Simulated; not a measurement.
# GeH3O2F: results and run times by method

GeH3O2F has 7 atoms, and is taken here with a charge of −1 and with spin multiplicity 2. A run at the CCSD(T)/def2-SVP level (89 basis functions) finished in 47 s, on 1 thread of an Arm Neoverse V2. Every run below took under a minute.

Neighbour distances: Ge–F 1.83 Å, Ge–O 1.93 to 1.94 Å, Ge–H 1.59 Å, O–H 0.97 Å. Single points, run with an electronic-structure code. Settings: def2-SVP (89 functions); unrestricted. Hardware for each run: 1 thread of an Arm Neoverse V2.

| Method | Energy (hartree) | Correlation energy (hartree) | Wall time | Notes |
| --- | --- | --- | --- | --- |
| PBE | −2328.12727 | – | 2.9 s |  |
| r²SCAN | −2328.57627 | – | 8.4 s |  |
| HF | −2325.84285 | – | 1.4 s |  |
| B3LYP | −2328.73882 | – | 4.2 s |  |
| PBE0-D4 | −2328.18034 | – | 5.1 s |  |
| ωB97M-V | −2328.50077 | – | 23 s |  |
| MP2 | −2326.64335 | −0.80051 | 1.8 s | 12 frozen orbitals |
| CCSD(T) | −2326.67130 | −0.82845 | 47 s | 12 frozen orbitals |

No ratio to PBE is drawn for the higher levels, because of different settings or searches for a lower state. MP2 gives 97 % of the correlation energy of CCSD(T).

The CCSD(T) run was launched with `dft run run.yaml --threads 1 --pin off --max-ram 3480MiB --events-out events.jsonl --progress --plain --runs-dir runs`.

Times are wall-clock times, each measured once on a host shared with other jobs, which makes it rough. The program was a development build of December 2026, and later builds may differ in speed. Unless noted, its times include a search for a lower state from other starts. The results hold for the settings shown, and need not be converged.
